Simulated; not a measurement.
# The cost of calculations on C2H7GeLi

C2H7GeLi has 11 atoms, and is taken here as neutral and with spin multiplicity 1. A run at the r²SCAN-D4/def2-SVP level (104 basis functions) needed 2.5 s, on 2 threads of an Arm Neoverse V1. Every run below took under ten seconds.

Neighbour distances include: Li–Ge 2.81 Å, C–C 1.33 Å, Li–C 2.40 Å, Ge–H 1.65 Å. Single points, computed with an electronic-structure code. Each run used 2 threads of an Arm Neoverse V1.
- r²SCAN-D4 (def2-SVP, 104 functions; no search from other starts): 2.5 s; energy −2164.42917 hartree
- HF (STO-3G, 40 functions): 0.22 s; energy −2137.80324 hartree

No cost ratio is given, since the runs differ in settings.

The r²SCAN-D4/def2-SVP run was launched with `dft run input.yaml --threads 2 --pin off --max-ram 4350MiB --events-out events.jsonl --progress --plain --runs-dir runs`.

Times are wall-clock times, each measured once on a shared host, where other jobs can slow it. The program was a development build of December 2026, and later builds may differ in speed. Unless noted, its times include a search for a lower state from other starts. Results belong to these settings; their convergence is not shown here.
